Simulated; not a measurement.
# CHO2S at 2 levels of theory: results, times and hardware

CHO2S (SMILES O1C2O[S+]12) has 5 atoms, and is taken here with a charge of +1 and with spin multiplicity 1. A run at the r²SCAN-D4/def2-SVP level (65 basis functions) finished in 2.4 s, on 1 thread of an Intel Xeon at 2.5 GHz (Skylake/Cascade Lake). Every run below took under ten seconds.

Neighbour distances: S–O 1.69 Å, C–S 2.15 Å, C–O 1.30 Å, C–H 1.08 Å. Single points, computed with an electronic-structure code. Each run used 1 thread of an Intel Xeon at 2.5 GHz (Skylake/Cascade Lake).
- r²SCAN-D4 (def2-SVP, 65 functions; no search from other starts): 2.4 s; energy −586.53754 hartree
- HF (STO-3G, 25 functions): 0.39 s; energy −578.55857 hartree

No ratio is drawn from the two times, since the runs differ in settings.

The r²SCAN-D4/def2-SVP run was launched with `dft run input.yaml --threads 1 --pin off --max-ram 2610MiB --events-out events.jsonl --progress --plain --runs-dir runs`.

Each time is the wall time of a single run on a host shared with other jobs, which makes it rough. The program was a development build of December 2026, and later builds may differ in speed. Unless noted, its times include a search for a lower state from other starts. Results belong to these settings; their convergence is not shown here.
